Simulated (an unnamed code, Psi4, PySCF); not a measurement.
# CH3O: results and run times by method

CH3O has 5 atoms, and is taken here as neutral and with spin multiplicity 2. A run at the CCSDT(Q)/cc-pVTZ level (102 basis functions) took 17 s in the unnamed code, on one NVIDIA H100 GPU and 5 threads of an AMD EPYC 7R13 (Zen 3).

Neighbour distances: C–O 1.37 Å, O–H 0.97 Å, C–H 1.08 to 1.09 Å. Single points, run with the unnamed code.

| Method | Basis | Energy (hartree) | Correlation energy (hartree) | Wall time | Hardware | Notes |
| --- | --- | --- | --- | --- | --- | --- |
| PBE | cc-pVQZ (200 functions) | −114.98051 | – | 1.6 s | 1 × NVIDIA H100 + 5 threads, AMD EPYC 7R13 (Zen 3) | unrestricted |
| r²SCAN | cc-pVQZ (200 functions) | −115.05424 | – | 1.8 s | 1 × NVIDIA H100 + 5 threads, AMD EPYC 7R13 (Zen 3) | unrestricted |
| HF | cc-pVQZ (200 functions) | −114.47134 | – | 1.8 s | 1 thread, AMD EPYC 7R13 (Zen 3) | unrestricted |
| B3LYP | cc-pVQZ (200 functions) | −115.12060 | – | 2.0 s | 1 × NVIDIA H100 + 5 threads, AMD EPYC 7R13 (Zen 3) | unrestricted |
| PBE0 | cc-pVQZ (200 functions) | −114.98494 | – | 1.6 s | 1 × NVIDIA H100 + 5 threads, AMD EPYC 7R13 (Zen 3) | unrestricted |
| ωB97M-V | cc-pVQZ (200 functions) | −115.06408 | – | 1.9 s | 1 × NVIDIA H100 + 5 threads, AMD EPYC 7R13 (Zen 3) | unrestricted |
| B2PLYP | cc-pVQZ (200 functions) | −115.03587 | – | 2.2 s | 1 × NVIDIA H100 + 5 threads, AMD EPYC 7R13 (Zen 3) | 2 frozen orbitals; unrestricted |
| RPA@PBE | cc-pVQZ (200 functions) | −115.14766 | −0.70044 | 2.1 s | 1 × NVIDIA H100 + 5 threads, AMD EPYC 7R13 (Zen 3) | 2 frozen orbitals; unrestricted |
| CCSD(T) | cc-pVQZ (200 functions) | −114.92437 | −0.45302 | 6.0 s | 1 × NVIDIA H100 + 5 threads, AMD EPYC 7R13 (Zen 3) | 2 frozen orbitals; unrestricted |
| CCSDT(Q) | cc-pVTZ (102 functions) | −114.88891 | −0.42692 | 17 s | 1 × NVIDIA H100 + 5 threads, AMD EPYC 7R13 (Zen 3) | 2 frozen orbitals; unrestricted |
| CCSDTQ | 6-31G* (36 functions) | −114.72512 | −0.31731 | 49 s | 1 × NVIDIA H100 + 5 threads, AMD EPYC 7R13 (Zen 3) | 2 frozen orbitals; unrestricted |
| full CI | STO-3G (13 functions) | −113.01932 | – | 0.63 s | 1 thread, AMD EPYC 7R13 (Zen 3) | 2 frozen orbitals; restricted open-shell |

No ratio to PBE/cc-pVQZ is drawn for the higher levels, because of different hardware or settings or searches for a lower state.

Neighbour distances at the start: C–O 1.36 Å, O–H 0.96 Å, C–H 1.08 Å. Geometry optimisations, run with the unnamed code. Settings: unrestricted.

| Method | Basis | Energy (hartree) | Correlation energy (hartree) | Dipole (D) | Wall time | Hardware | Notes |
| --- | --- | --- | --- | --- | --- | --- | --- |
| PBE-D4 | def2-TZVPP (104 functions) | −114.97724 | – | 1.47 | 37 s | 2 threads, Intel Xeon at 2.5 GHz (Skylake/Cascade Lake) |  |
| r²SCAN-D4 | def2-TZVPP (104 functions) | −115.05034 | – | 1.48 | 54 s | 2 threads, Intel Xeon at 2.5 GHz (Skylake/Cascade Lake) |  |
| B3LYP-D4 | def2-TZVPP (104 functions) | −115.11821 | – | 1.50 | 39 s | 2 threads, Intel Xeon at 2.5 GHz (Skylake/Cascade Lake) |  |
| B2PLYP | def2-TZVPP (104 functions) | −115.02319 | – | – | 1.7 min | 2 threads, Intel Xeon at 2.5 GHz (Skylake/Cascade Lake) | 2 frozen orbitals |
| MP2 | def2-TZVPP (104 functions) | −114.86000 | −0.39149 | – | 42 s | 2 threads, Intel Xeon at 2.5 GHz (Skylake/Cascade Lake) | 2 frozen orbitals |
| CCSD(T) | cc-pV(T+d)Z | −114.88811 | −0.42558 | – | 4.3 min | 4 threads, Intel Xeon at 2.5 GHz (Skylake/Cascade Lake) | 2 frozen orbitals |

No ratio to PBE-D4/def2-TZVPP is drawn for the higher levels, because of different hardware or settings or possibly different numbers of steps.

Neighbour distances: C–O 1.36 Å, O–H 0.96 Å, C–H 1.08 Å. Single points, computed with Psi4 1.11. Settings: def2-TZVPP (104 functions); unrestricted.

| Method | Energy (hartree) | Correlation energy (hartree) | Dipole (D) | Notes |
| --- | --- | --- | --- | --- |
| PBE | −114.97575 | – | 1.46 |  |
| r²SCAN | −115.04999 | – | 1.48 |  |
| HF | −114.46839 | – | 1.60 | also forces |
| HSE06 | −114.99190 | – | 1.49 |  |
| DSD-PBEP86 | −114.92225 | – | – | 2 frozen orbitals |
| MP2 | −114.85985 | −0.39146 | – | 2 frozen orbitals |
| MP3 | −114.87431 | −0.40591 | – | 2 frozen orbitals |
| CCSD(T) | −114.89247 | −0.42407 | – | 2 frozen orbitals |

MP2 gives 92 % of the correlation energy of CCSD(T).

The geometry is the same as just above. Single points, run with PySCF 2.14.0. Settings: STO-3G (13 functions); unrestricted.

| Method | Energy (hartree) | Correlation energy (hartree) | Dipole (D) | Notes |
| --- | --- | --- | --- | --- |
| PBE | −113.37078 | – | 1.44 |  |
| r²SCAN | −113.46251 | – | 1.41 |  |
| HF | −112.91256 | – | 1.41 |  |
| B3LYP | −113.50655 | – | 1.41 |  |
| B2PLYP | −113.33552 | – | – | 2 frozen orbitals |
| MP2 | −112.98669 | −0.07413 | – | 2 frozen orbitals |
| CISD | −113.01044 | −0.09787 | – | 2 frozen orbitals |
| CCSD(T) | −113.01522 | −0.10266 | – | 2 frozen orbitals |
| CCSDT | −113.01562 | −0.10306 | – | 2 frozen orbitals |

CCSDT lies 0.40 millihartree below CCSD(T).

The CCSDT(Q)/cc-pVTZ run was launched with `dft run in.yaml --threads 5 --pin off --events-out ev --progress --plain --max-ram 130560MiB --backend cuda --devices 0, --max-vram 75GiB`.

Each time is the wall time of a single run on a shared host, where other jobs can slow it. The unnamed code was a development build of December 2026, and later builds may differ in speed. Unless noted, its times include a search for a lower state from other starts. The results hold for the settings shown, and need not be converged.
